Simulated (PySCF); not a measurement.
# C5H7AlClN: results and run times by method

C5H7AlClN (SMILES [AlH3-][n+]1ccc(Cl)cc1) has 15 atoms, and is taken here as neutral and with spin multiplicity 1. An NMR calculation at the PBE0/pcSseg-1 level (185 basis functions) took 18 s in PySCF, on 1 thread of an AMD EPYC 9B45 (Zen 5).

Neighbour distances include: C–Cl 1.71 Å, Al–N 2.00 Å, C–N 1.32 Å, C–C 1.38 to 1.39 Å. NMR calculations, run with PySCF 2.14.0 (with in-house routines). Settings: density fitting. Hardware for each run: 1 thread of an AMD EPYC 9B45 (Zen 5).

| Method | Basis | Mean C shielding (ppm) | Mean H shielding (ppm) | HOMO–LUMO gap (eV) | Wall time | Notes |
| --- | --- | --- | --- | --- | --- | --- |
| PW91 | pcSseg-0 (94 functions) | 41.8 | 26.20 | 2.86 | 9.2 s |  |
| PBE0 | pcSseg-1 (185 functions) | 39.7 | 24.98 | 4.91 | 18 s | also field gradients and a triplet excitation |

No cost ratio is given, since the runs differ in settings.

Each time is the wall time of a single run on a host shared with other jobs, which makes it rough. Results belong to these settings; their convergence is not shown here.
